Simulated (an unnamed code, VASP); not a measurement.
# The cost of calculations on NiSi

The system is a crystal of composition NiSi. A run at the HSE06 level (8 atoms, 4×4×4 k mesh) finished in 11 s in the unnamed code, on 8 threads of an Intel Xeon 6975P-C (Granite Rapids).

Cell: 8 atoms, space group P2_13, edges of 4.469 Å, angles of 90°, 11.16 Å³ per atom. Single points with forces and stress, computed with the unnamed code. Settings: no spin polarisation.
- PBEsol (plane waves to 420 eV with PAW (an earlier set); 12×12×12 mesh): 19 s on 4 threads of an AMD EPYC 7R43 (Zen 3); no gap, pressure 0.0 GPa, largest force 0.002 eV/Å
- r²SCAN (plane waves to 500 eV with PAW (an earlier set); 8×8×8 mesh): 19 s on 4 threads of an AMD EPYC 7R43 (Zen 3); no gap, pressure −0.1 GPa, largest force 0.040 eV/Å
- HSE06 (plane waves to 420 eV with PAW (an earlier set); 4×4×4 mesh): 11 s on 8 threads of an Intel Xeon 6975P-C (Granite Rapids); no gap, pressure −0.9 GPa, largest force 0.068 eV/Å

No ratio to PBEsol is drawn for r²SCAN or HSE06, since the runs differ in hardware or settings.

Starting cell: 8 atoms, space group P2_13, edges of 4.504 Å, angles of 90°, 11.42 Å³ per atom. Relaxations of cell and atoms, run with VASP 6.6.1. Settings: plane waves to 600 eV with PAW (Ni, Si); an 8×8×8 k mesh; no spin polarisation.
- PBEsol: relaxed volume 11.17 Å³/atom, no gap
- r²SCAN: relaxed volume 11.12 Å³/atom, no gap

The HSE06 run was launched with `dft run input.yaml --threads 8 --pin off --max-ram 22528MiB --backend cpu --events-out ev --progress --plain --runs-dir out`.

Each time is the wall time of a single run on a shared host, where other jobs can slow it. The times of the unnamed code are those of a development build of December 2026. Results belong to these settings; their convergence is not shown here.
